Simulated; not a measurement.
MoFeSe4 at 2 levels of theory: results, times and hardware

The system is a crystal of composition MoFeSe4. A run at the r²SCAN level (6 atoms, 12×12×2 k mesh) took 1.9 min, on 1 thread of an Intel Xeon 6975P-C (Granite Rapids). Every run below took under five minutes.

Cell: 6 atoms, space group P-6m2, edges of 3.307, 3.307 and 14.988 Å, angles of 90°, 90° and 120°, 23.66 Å³ per atom. Single points with forces, stress and populations, computed with an electronic-structure code. Settings: a 12×12×2 k mesh; spin-polarised. Each run used 1 thread of an Intel Xeon 6975P-C (Granite Rapids).

Method  Basis        Gap (eV)  Pressure (GPa)  Largest force (eV/Å)  Net moment (μB)  Wall time  Notes
PBE     PAW, 420 eV  none      0.0             0.004                 1.88             2.6 min    started from an earlier run; also bands on a path, DOS, Bader charges and fields on a grid
r²SCAN  PAW, 500 eV  none      −0.5            0.245                 2.02             1.9 min

No cost ratio is given, since the runs differ in settings.

The r²SCAN run was launched with:
    dft run input.yaml --threads 1 --pin off --max-ram 2560MiB --backend cpu --events-out ev --progress --plain --runs-dir out

Each time is the wall time of a single run on a shared host, where other jobs can slow it. The program was a development build of December 2026, and later builds may differ in speed. With spin, its times can include a search for a lower state. Some runs may not have reached the lowest state. Results belong to these settings; their convergence is not shown here.
